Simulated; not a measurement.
# The cost of calculations on C2H9SbSi

C2H9SbSi (SMILES [SiH3]C[CH2][SbH2]) has 13 atoms, and is taken here as neutral and with spin multiplicity 1. A run at the r²SCAN-D4/def2-SVP level (117 basis functions) finished in 1.3 s, on 2 threads of an Intel Xeon Gold 6455B (Sapphire Rapids).

Neighbour distances include: C–Sb 2.18 Å, Si–C 1.90 Å, C–C 1.51 Å, Sb–H 1.70 Å. Single points, computed with an electronic-structure code. Each one ran with 2 threads of an Intel Xeon Gold 6455B (Sapphire Rapids).

| Method | Basis | Energy (hartree) | HOMO–LUMO gap (eV) | Wall time | Notes |
| --- | --- | --- | --- | --- | --- |
| r²SCAN-D4 | def2-SVP (117 functions) | −611.19825 | 5.32 | 1.3 s | no search from other starts; core potential |
| HF | STO-3G (55 functions) | −6617.02183 | – | 0.34 s |  |

No ratio is drawn from the two times, since the runs differ in settings.

The r²SCAN-D4/def2-SVP run was launched with `dft run input.yaml --threads 2 --pin off --max-ram 5220MiB --events-out events.jsonl --progress --plain --runs-dir runs`.

Times are wall-clock times, each measured once on a shared host, where other jobs can slow it. The program was a development build of December 2026, and later builds may differ in speed. Unless noted, its times include a search for a lower state from other starts. Results belong to these settings; their convergence is not shown here.
